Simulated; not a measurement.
# How long does CCSD(T) take for C5H6FNO2?

C5H6FNO2 (SMILES COC(=O)C(F)CC#N) has 15 atoms, and is taken here as neutral and with spin multiplicity 1. A run at the CCSD(T)/def2-SVP level (156 basis functions) took 80 s, on 4 threads of an Arm Neoverse V1.

Neighbour distances include: C–F 1.36 Å, C–O 1.20 to 1.42 Å, C–N 1.16 Å, C–C 1.46 to 1.53 Å. Single points, computed with an electronic-structure code. Each run used 4 threads of an Arm Neoverse V1.

| Method | Basis | Energy (hartree) | Correlation energy (hartree) | Wall time | Notes |
| --- | --- | --- | --- | --- | --- |
| MP2 | def2-TZVPP (363 functions) | −498.34388 | −1.69884 | 14 s | 9 frozen orbitals |
| CCSD(T) | def2-SVP (156 functions) | −497.50950 | −1.45232 | 80 s | 9 frozen orbitals |

No cost ratio is given, since the runs differ in settings.

Another geometry was used too. Neighbour distances include: C–F 1.37 Å, C–O 1.20 to 1.42 Å, C–N 1.14 Å, C–C 1.44 to 1.54 Å. Single point, run with an electronic-structure code. Settings: def2-SVP (156 functions); no search from other starts. r²SCAN-D4 took 2.6 s on 4 threads of an Arm Neoverse V1. Result: energy −498.52892 hartree.

The CCSD(T)/def2-SVP run was launched with `dft run input.yaml --threads 4 --pin off --max-ram 7830MiB --events-out events.jsonl --progress --plain --runs-dir runs`.

Times are wall-clock times, each measured once on a host shared with other jobs, which makes it rough. The program was a development build of December 2026, and later builds may differ in speed. Unless noted, its times include a search for a lower state from other starts. Results belong to these settings; their convergence is not shown here.
